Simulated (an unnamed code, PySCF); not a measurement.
# What PBE and CCSD(T) cost for HS2

HS2 has 3 atoms, and is taken here as neutral and with spin multiplicity 2. A run at the CCSD(T)/def2-QZVPP level (170 basis functions) needed 17 s in the unnamed code, on 4 threads of an Arm Neoverse V1.

Neighbour distances: S–S 1.96 Å, S–H 1.36 Å. Single points, computed with the unnamed code. Settings: unrestricted.

| Method | Basis | Energy (hartree) | Correlation energy (hartree) | Wall time | Hardware | Notes |
| --- | --- | --- | --- | --- | --- | --- |
| BLYP | def2-QZVPP (170 functions) | −797.02316 | – | 7.5 s | 1 thread, Arm Neoverse V1 |  |
| PBE | def2-QZVPP (170 functions) | −796.67989 | – | 7.5 s | 1 thread, Arm Neoverse V1 |  |
| B97M-V | def2-QZVPP (170 functions) | −796.80873 | – | 30 s | 1 thread, Arm Neoverse V1 |  |
| r²SCAN | def2-QZVPP (170 functions) | −796.96275 | – | 18 s | 1 thread, Arm Neoverse V1 |  |
| HF | def2-QZVPP (170 functions) | −795.68131 | – | 12 s | 1 thread, Arm Neoverse V1 |  |
| B3LYP | def2-QZVPP (170 functions) | −797.05451 | – | 6.0 s | 1 thread, Arm Neoverse V1 |  |
| PBE0 | def2-QZVPP (170 functions) | −796.73807 | – | 6.0 s | 1 thread, Arm Neoverse V1 |  |
| ωB97M-V | def2-QZVPP (170 functions) | −796.96651 | – | 18 s | 1 thread, Arm Neoverse V1 |  |
| B2PLYP | def2-QZVPP (170 functions) | −796.76970 | – | 10 s | 1 thread, Arm Neoverse V1 | 10 frozen orbitals |
| CCSD(T) | def2-TZVPP (98 functions) | −796.03956 | −0.38152 | 6.5 s | 1 × NVIDIA H100 + 2 threads, AMD EPYC 7R13 (Zen 3) | 10 frozen orbitals |
| CCSD(T) | def2-QZVPP (170 functions) | −796.09288 | −0.41155 | 17 s | 4 threads, Arm Neoverse V1 | 10 frozen orbitals |

No ratio to PBE/def2-QZVPP is drawn for the higher levels, because of different hardware or settings or searches for a lower state. A busy host probably lengthened the run of CCSD(T)/def2-TZVPP.

Another geometry was used too. Neighbour distances: S–S 1.98 Å, S–H 1.36 Å. Single points, run with PySCF 2.14.0 (with in-house routines). Settings: unrestricted.

| Method | Basis | Energy (hartree) | Correlation energy (hartree) | Dipole (D) | Hardware | Notes |
| --- | --- | --- | --- | --- | --- | --- |
| HF | ma-def2-TZVP (88 functions) | −795.65827 | – | 1.29 | 1 thread, Arm Neoverse N1 | density fitting |
| B3LYP-D3(BJ) | def2-TZVP (80 functions) | −797.03014 | – | 1.58 | 1 thread, AMD EPYC 7571 | density fitting |
| MP2 | ma-def2-TZVP (88 functions) | −795.97713 | −0.31878 | – | 1 thread, Arm Neoverse N1 | 10 frozen orbitals |
| CCSD(T) | ma-def2-TZVP (88 functions) | −796.03280 | −0.37446 | – | 1 thread, Arm Neoverse N1 | 10 frozen orbitals |

No ratio to HF/ma-def2-TZVP is drawn for B3LYP-D3(BJ)/def2-TZVP, MP2/ma-def2-TZVP or CCSD(T)/ma-def2-TZVP, since the runs differ in hardware or settings. MP2/ma-def2-TZVP gives 85 % of the correlation energy of CCSD(T)/ma-def2-TZVP.

The CCSD(T)/def2-QZVPP run was launched with `dft run in.yaml --threads 4 --pin off --events-out ev --progress --plain --max-ram 9574MiB`.

Each time is the wall time of a single run on a shared host, where other jobs can slow it. Other jobs may have used the GPU too. The times of the unnamed code are those of a development build of December 2026. Unless noted, its times include a search for a lower state from other starts. Results belong to these settings; their convergence is not shown here.
